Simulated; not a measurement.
Timings for CH5AuO2: LDA, CCSD(T) and more

CH5AuO2 (SMILES C[O][Au-][OH2+]) has 9 atoms, and is taken here as neutral and with spin multiplicity 1. A run at the CCSD(T)/def2-TZVPP level (219 basis functions) took 57 s, on 4 threads of an AMD EPYC 9R45 (Zen 5).

Neighbour distances: Au–O 1.94 to 2.13 Å, C–O 1.40 Å, O–H 0.96 Å, C–H 1.10 Å. Single points, run with an electronic-structure code. Settings: core potential. Each one ran with 4 threads of an AMD EPYC 9R45 (Zen 5).

Method     Basis                       Energy (hartree)  Correlation energy (hartree)  HOMO–LUMO gap (eV)  Dipole (D)  Wall time  Notes
LDA        def2-TZVPP (219 functions)  −325.71785        –                             2.58                –           0.50 s
revPBE-D4  def2-TZVPP (219 functions)  −327.41183        –                             2.59                –           0.70 s
B97M-V     def2-TZVPP (219 functions)  −327.30838        –                             3.11                –           2.5 s
r²SCAN-D4  def2-TZVPP (219 functions)  −327.33199        –                             3.25                5.79        1.3 s      also forces
HSE06-D4   def2-TZVPP (219 functions)  −327.14479        –                             4.11                –           1.0 s
PBE0-D4    def2-TZVPP (219 functions)  −327.15486        –                             4.88                –           0.90 s
ωB97       def2-TZVPP (219 functions)  −327.34854        –                             –                   –           1.8 s
PBE-QIDH   def2-TZVPP (219 functions)  −327.00381        –                             –                   –           1.6 s      3 frozen orbitals
MP2        def2-QZVPP (409 functions)  −326.80207        −1.44311                      –                   –           5.5 s      3 frozen orbitals
RPA@PBE    def2-TZVPP (219 functions)  −327.16805        −1.88362                      –                   –           1.9 s      3 frozen orbitals
CCSD(T)    def2-TZVPP (219 functions)  −326.67897        −1.33073                      –                   –           57 s       3 frozen orbitals

At the same numerical settings on the same kind of machine, PBE-QIDH/def2-TZVPP took about 0.67 times as long as B97M-V/def2-TZVPP, RPA@PBE/def2-TZVPP about 0.80 times and CCSD(T)/def2-TZVPP about 23 times. A ratio under one can come from fewer iterations or a quieter host. No ratio to B97M-V/def2-TZVPP is drawn for PBE0-D4/def2-TZVPP or MP2/def2-QZVPP, because of different settings or a very short run.

The CCSD(T)/def2-TZVPP run was launched with:
    dft run in.yaml --threads 4 --pin off --events-out ev --progress --plain --max-ram 10444MiB

Times are wall-clock times, each measured once on a shared host, where other jobs can slow it. The times of the program are those of a development build of December 2026. Unless noted, its times include a search for a lower state from other starts. Results belong to these settings; their convergence is not shown here.
